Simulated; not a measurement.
# Sn19H29 at 4 levels of theory: results, times and hardware

Sn19H29 has 48 atoms, and is taken here as neutral and with spin multiplicity 2. A run at the PBE-QIDH/def2-SVP level (639 basis functions) took 52 s, on one NVIDIA H100 GPU and 4 threads of an AMD EPYC 7R13 (Zen 3), building on an earlier run. Every run below took under five minutes.

Neighbour distances: Sn–Sn 2.81 to 2.84 Å, Sn–H 1.74 to 1.78 Å. Single points, computed with an electronic-structure code. Settings: def2-SVP (639 functions); unrestricted; no search from other starts; density fitting; core potential; started from an earlier run. Each one ran with one NVIDIA H100 GPU and 4 threads of an AMD EPYC 7R13 (Zen 3).

| Method | Energy (hartree) | Dipole (D) | Wall time | Notes |
| --- | --- | --- | --- | --- |
| PBE-D4 | −4089.32500 | 1.36 | 20 s | also forces |
| r²SCAN-D4 | −4090.89842 | – | 20 s |  |
| PBE0-D4 | −4089.55836 | – | 77 s |  |
| PBE-QIDH | −4084.23288 | – | 52 s | 76 frozen orbitals |

No ratio to PBE-D4 is drawn for r²SCAN-D4, PBE0-D4 or PBE-QIDH, since the runs differ in settings.

The PBE-QIDH run was launched with `dft run in.yaml --threads 4 --pin off --events-out ev --progress --plain --max-ram 46080MiB --backend cuda --devices 0, --max-vram 37GiB`.

Times are wall-clock times, each measured once on a host shared with other jobs, which makes it rough. Other jobs may have used the GPU too. The times of the program are those of a development build of December 2026. The results hold for the settings shown, and need not be converged.
